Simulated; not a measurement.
# The cost of calculations on CH4ClGeNO

CH4ClGeNO has 9 atoms, and is taken here as neutral and with spin multiplicity 1. A run at the CCSD(T)/def2-TZVPP level (239 basis functions) took 2.6 min, on 4 threads of an Intel Xeon Platinum 8259CL (Cascade Lake). Every run below took under five minutes.

Neighbour distances include: Ge–Cl 2.14 Å, Ge–O 1.79 Å, Ge–N 1.83 Å, Ge–C 2.32 Å. Single points, run with an electronic-structure code. Each one ran with 4 threads of an Intel Xeon Platinum 8259CL (Cascade Lake).

| Method | Basis | Energy (hartree) | Correlation energy (hartree) | HOMO–LUMO gap (eV) | Dipole (D) | Wall time | Notes |
| --- | --- | --- | --- | --- | --- | --- | --- |
| BLYP-D4 | def2-TZVPP (239 functions) | −2707.83531 | – | 4.62 | – | 3.1 s |  |
| revPBE-D4 | def2-TZVPP (239 functions) | −2707.54050 | – | 4.70 | – | 2.8 s |  |
| B97M-V | def2-TZVPP (239 functions) | −2707.27952 | – | 5.24 | – | 11 s |  |
| r²SCAN-D4 | def2-TZVPP (239 functions) | −2707.69110 | – | 5.20 | 2.95 | 6.5 s | also forces |
| HSE06-D4 | def2-TZVPP (239 functions) | −2707.20661 | – | 6.14 | – | 5.5 s |  |
| LC-ωPBE | def2-TZVPP (239 functions) | −2707.31625 | – | 11.94 | – | 3.9 s |  |
| PBE0-D4 | def2-TZVPP (239 functions) | −2707.22216 | – | 6.92 | – | 4.5 s |  |
| B2PLYP | def2-TZVPP (239 functions) | −2707.19406 | – | – | – | 8.0 s | 17 frozen orbitals |
| MP2 | def2-QZVPP (450 functions) | −2705.93624 | −1.37238 | – | – | 29 s | 17 frozen orbitals |
| RPA@PBE | def2-TZVPP (239 functions) | −2706.06065 | −1.63764 | – | – | 6.5 s | 17 frozen orbitals |
| CCSD(T) | def2-TZVPP (239 functions) | −2705.61723 | −1.11621 | – | – | 2.6 min | 17 frozen orbitals |

On like hardware and at like settings, B2PLYP/def2-TZVPP took about 2.6 times as long as BLYP-D4/def2-TZVPP, RPA@PBE/def2-TZVPP about 2.1 times and CCSD(T)/def2-TZVPP about 51 times. No ratio to BLYP-D4/def2-TZVPP is drawn for r²SCAN-D4/def2-TZVPP or MP2/def2-QZVPP, since the runs differ in settings.

Times are wall-clock times, each measured once on a shared host, where other jobs can slow it. The program was a development build of December 2026, and later builds may differ in speed. Unless noted, its times include a search for a lower state from other starts. Results belong to these settings; their convergence is not shown here.
